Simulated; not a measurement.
# How long does PBE0 take for C9H10O3Ru?

C9H10O3Ru has 23 atoms, and is taken here with a charge of −1 and with spin multiplicity 2. A run at the PBE0-D4/def2-SVP level (249 basis functions) took 38 s, on 4 threads of an Arm Neoverse V1. Every run below took under five minutes.

Neighbour distances: Ru–C 1.91 to 2.22 Å, C–O 1.16 Å, C–C 1.44 to 1.51 Å, C–H 1.10 to 1.11 Å. Single points, computed with an electronic-structure code. Settings: def2-SVP (249 functions); unrestricted; no search from other starts; core potential. Each one ran with 4 threads of an Arm Neoverse V1.

| Method | Energy (hartree) | Wall time | Notes |
| --- | --- | --- | --- |
| PBE-D4 | −668.60380 | 30 s | started from an earlier run |
| r²SCAN-D4 | −668.95059 | 72 s | started from an earlier run |
| PBE0-D4 | −668.54907 | 38 s |  |

No ratio to PBE-D4 is drawn for r²SCAN-D4 or PBE0-D4, because of different settings or a start from an earlier run. The highest filled level lies above zero in at least one run, where the extra charge is then held only by the finite basis.

The PBE0-D4 run was launched with `dft run in.yaml --threads 4 --pin off --events-out ev --progress --plain --max-ram 6963MiB`.

Each time is the wall time of a single run on a shared host, where other jobs can slow it. The times of the program are those of a development build of December 2026. The results hold for the settings shown, and need not be converged.
